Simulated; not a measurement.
# How long does CCSDT(Q) take for BSiPH?

BSiPH has 4 atoms, and is taken here with a charge of +1 and with spin multiplicity 3, which need not be its ground state. A run at the CCSDT(Q)/cc-pVDZ level (55 basis functions) needed 6.5 min, on 1 thread of an AMD EPYC. Every run below took under ten minutes.

Neighbour distances: B–P 1.76 Å, B–Si 1.91 Å, Si–H 1.49 Å. Single points, run with an electronic-structure code. Each one ran with 1 thread of an AMD EPYC.

| Method | Basis | Energy (hartree) | Correlation energy (hartree) | Wall time | Notes |
| --- | --- | --- | --- | --- | --- |
| PBE | cc-pVDZ (55 functions) | −655.50295 | – | 13 s | unrestricted |
| revPBE | cc-pVDZ (55 functions) | −655.72730 | – | 16 s | unrestricted |
| r²SCAN | cc-pVDZ (55 functions) | −655.77533 | – | 31 s | unrestricted; also forces |
| HF | cc-pVDZ (55 functions) | −654.54893 | – | 10 s | unrestricted |
| B3LYP | cc-pVDZ (55 functions) | −655.88581 | – | 13 s | unrestricted |
| r²SCAN0 | cc-pVDZ (55 functions) | −655.76167 | – | 39 s | unrestricted |
| ωB97M-V | cc-pVDZ (55 functions) | −655.78793 | – | 59 s | unrestricted; also forces |
| B2PLYP | cc-pVDZ (55 functions) | −655.55808 | – | 24 s | 11 frozen orbitals; unrestricted |
| RPA@PBE | cc-pVDZ (55 functions) | −654.94794 | −0.44495 | 30 s | 11 frozen orbitals; unrestricted |
| CCSD(T) | cc-pVDZ (55 functions) | −654.81426 | −0.28286 | 79 s | 11 frozen orbitals; restricted open-shell; also forces |
| CCSDT | STO-3G (24 functions) | −647.29575 | −0.14652 | 17 s | 11 frozen orbitals; unrestricted |
| CCSDT(Q) | cc-pVDZ (55 functions) | −654.81961 | −0.27068 | 6.5 min | 11 frozen orbitals; unrestricted |

No ratio to PBE/cc-pVDZ is drawn for the higher levels, because of different settings or searches for a lower state. ⟨S²⟩ of the unrestricted determinant reaches 2.63, against 2.00 for a pure spin state. The T1 diagnostic reaches 0.098, so coupled cluster is less dependable here than usual. A busy host probably lengthened the run of RPA@PBE/cc-pVDZ.

The CCSDT(Q)/cc-pVDZ run was launched with `dft run in.yaml --threads 1 --pin off --events-out ev --progress --plain --max-ram 2393MiB`.

Times are wall-clock times, each measured once on a shared host, where other jobs can slow it. The times of the program are those of a development build of December 2026. Unless noted, its times include a search for a lower state from other starts. The results hold for the settings shown, and need not be converged.
